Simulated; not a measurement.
The cost of calculations on Sn5Ge2Se

The system is a crystal of composition Sn5Ge2Se. A run at the r²SCAN level (8 atoms, 12×12×12 k mesh) finished in 2.7 min, on 1 thread of an Intel Xeon 6975P-C (Granite Rapids). Every run below took under ten minutes.

Cell: 8 atoms, space group R-3m, edges of 14.270 Å, angles of 16.8°, 26.44 Å³ per atom. Single points with forces and stress, run with an electronic-structure code. Settings: a 12×12×12 k mesh; no spin polarisation. Hardware for each run: 1 thread of an Intel Xeon 6975P-C (Granite Rapids).

Method  Basis        Gap (eV)  Pressure (GPa)  Largest force (eV/Å)  Wall time  Notes
PBE     PAW, 420 eV  none      0.0             0.004                 5.7 min    also bands on a path, DOS, Bader charges, populations and fields on a grid
r²SCAN  PAW, 500 eV  none      −1.6            0.080                 2.7 min

No ratio is drawn from the two times, since the runs differ in settings.

The r²SCAN run was launched with:
    dft run input.yaml --threads 1 --pin off --max-ram 2560MiB --backend cpu --events-out ev --progress --plain --runs-dir out

Each time is the wall time of a single run on a host shared with other jobs, which makes it rough. The program was a development build of December 2026, and later builds may differ in speed. Results belong to these settings; their convergence is not shown here.
